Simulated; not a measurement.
# What HF and r²SCAN cost for C2H4BeGe

C2H4BeGe (SMILES [BeH][C](C)=[Ge]) has 8 atoms, and is taken here as neutral and with spin multiplicity 1. A run at the r²SCAN-D4/def2-SVP level (89 basis functions) took 2.2 s, on 2 threads of an Intel Xeon at 2.5 GHz (Skylake/Cascade Lake). Every run below took under ten seconds.

Neighbour distances include: Ge–C 1.78 Å, C–C 1.51 Å, Be–C 1.66 Å, C–H 1.09 to 1.10 Å. Single points, computed with an electronic-structure code. Hardware for each run: 2 threads of an Intel Xeon at 2.5 GHz (Skylake/Cascade Lake).

| Method | Basis | Energy (hartree) | HOMO–LUMO gap (eV) | Wall time | Notes |
| --- | --- | --- | --- | --- | --- |
| r²SCAN-D4 | def2-SVP (89 functions) | −2169.89216 | 2.73 | 2.2 s | no search from other starts |
| HF | STO-3G (37 functions) | −2143.22855 | – | 0.39 s |  |

No ratio is drawn from the two times, since the runs differ in settings.

The r²SCAN-D4/def2-SVP run was launched with `dft run input.yaml --threads 2 --pin off --max-ram 4350MiB --events-out events.jsonl --progress --plain --runs-dir runs`.

Each time is the wall time of a single run on a host shared with other jobs, which makes it rough. The times of the program are those of a development build of December 2026. Unless noted, its times include a search for a lower state from other starts. Results belong to these settings; their convergence is not shown here.
